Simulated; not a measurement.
# What PBE and CCSD(T) cost for CH2LiS

CH2LiS has 5 atoms, and is taken here as neutral and with spin multiplicity 2. A run at the CCSD(T)/def2-TZVPP level (120 basis functions) took 15 s, on 2 threads of an Arm Neoverse V2.

Neighbour distances: C–S 1.71 Å, Li–S 2.16 Å, Li–C 2.15 Å, C–H 1.09 Å. Single points, computed with an electronic-structure code. Settings: def2-TZVPP (120 functions); unrestricted. Hardware for each run: 2 threads of an Arm Neoverse V2.
- PBE-D4: 1.8 s; energy −444.78938 hartree
- r²SCAN-D4: 3.0 s; energy −444.98053 hartree
- B3LYP-D4: 1.9 s; energy −445.06732 hartree
- PBE0-D4: 1.7 s; energy −444.82978 hartree
- ωB97M-V: 6.5 s; energy −444.98121 hartree
- CCSD(T) (6 frozen orbitals): 15 s; energy −444.45288 hartree, correlation energy −0.42154 hartree

No ratio to PBE-D4 is drawn for the higher levels, because of different settings or searches for a lower state.

The CCSD(T) run was launched with `dft run in.yaml --threads 2 --pin off --events-out ev --progress --plain --max-ram 4352MiB`.

Times are wall-clock times, each measured once on a shared host, where other jobs can slow it. The times of the program are those of a development build of December 2026. Unless noted, its times include a search for a lower state from other starts. The results hold for the settings shown, and need not be converged.
